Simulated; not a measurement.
# C3H9LiSi at 2 levels of theory: results, times and hardware

C3H9LiSi (SMILES [Li][CH]([SiH3])CC) has 14 atoms, and is taken here as neutral and with spin multiplicity 1. A run at the r²SCAN-D4/def2-SVP level (114 basis functions) needed 4.5 s, on 2 threads of an Intel Xeon at 2.5 GHz (Skylake/Cascade Lake).

Neighbour distances include: Si–C 1.87 Å, C–C 1.52 to 1.54 Å, Li–C 1.94 Å, Si–H 1.47 to 1.49 Å. Single points, run with an electronic-structure code. Each run used 2 threads of an Intel Xeon at 2.5 GHz (Skylake/Cascade Lake).

| Method | Basis | Energy (hartree) | Wall time | Notes |
| --- | --- | --- | --- | --- |
| r²SCAN-D4 | def2-SVP (114 functions) | −416.41875 | 4.5 s | no search from other starts |
| HF | STO-3G (38 functions) | −410.35298 | 0.72 s |  |

No ratio is drawn from the two times, since the runs differ in settings.

The r²SCAN-D4/def2-SVP run was launched with `dft run input.yaml --threads 2 --pin off --max-ram 4350MiB --events-out events.jsonl --progress --plain --runs-dir runs`.

Each time is the wall time of a single run on a shared host, where other jobs can slow it. The program was a development build of December 2026, and later builds may differ in speed. Unless noted, its times include a search for a lower state from other starts. The results hold for the settings shown, and need not be converged.
